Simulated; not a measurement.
# LiSn2 at 9 levels of theory: results, times and hardware

LiSn2 has 3 atoms, and is taken here as neutral and with spin multiplicity 4, which need not be its ground state. A run at the CCSD(T)/def2-TZVPP level (119 basis functions) needed 20 s, on 4 threads of an Arm Neoverse V1, building on an earlier run.

Neighbour distances: Sn–Sn 3.00 Å, Li–Sn 2.77 Å. Single points, computed with an electronic-structure code. Settings: unrestricted; no search from other starts; core potential; started from an earlier run. Each run used 4 threads of an Arm Neoverse V1.

| Method | Basis | Energy (hartree) | Correlation energy (hartree) | Wall time | Notes |
| --- | --- | --- | --- | --- | --- |
| BLYP-D4 | def2-TZVP (114 functions) | −436.02745 | – | 1.6 s |  |
| PBE-D4 | def2-TZVP (114 functions) | −436.10050 | – | 1.7 s |  |
| r²SCAN-D4 | def2-TZVP (114 functions) | −436.27728 | – | 7.5 s |  |
| B3LYP-D4 | def2-TZVP (114 functions) | −436.27761 | – | 2.9 s |  |
| BHLYP-D4 | def2-TZVP (114 functions) | −435.98228 | – | 4.6 s |  |
| r²SCAN0-D4 | def2-TZVP (114 functions) | −436.22095 | – | 9.5 s |  |
| MP2 | def2-TZVP (114 functions) | −434.78800 | −0.61376 | 3.4 s | 8 frozen orbitals |
| RPA@PBE | def2-TZVP (114 functions) | −435.02217 | −0.88216 | 2.8 s | 8 frozen orbitals |
| CCSD(T) | def2-TZVPP (119 functions) | −434.80638 | −0.63142 | 20 s | 8 frozen orbitals |

No ratio to PBE-D4/def2-TZVP is drawn for the higher levels, because of different settings or a start from an earlier run.

The CCSD(T)/def2-TZVPP run was launched with `dft run in.yaml --threads 4 --pin off --events-out ev --progress --plain --max-ram 3916MiB`.

Times are wall-clock times, each measured once on a host shared with other jobs, which makes it rough. The program was a development build of December 2026, and later builds may differ in speed. The results hold for the settings shown, and need not be converged.
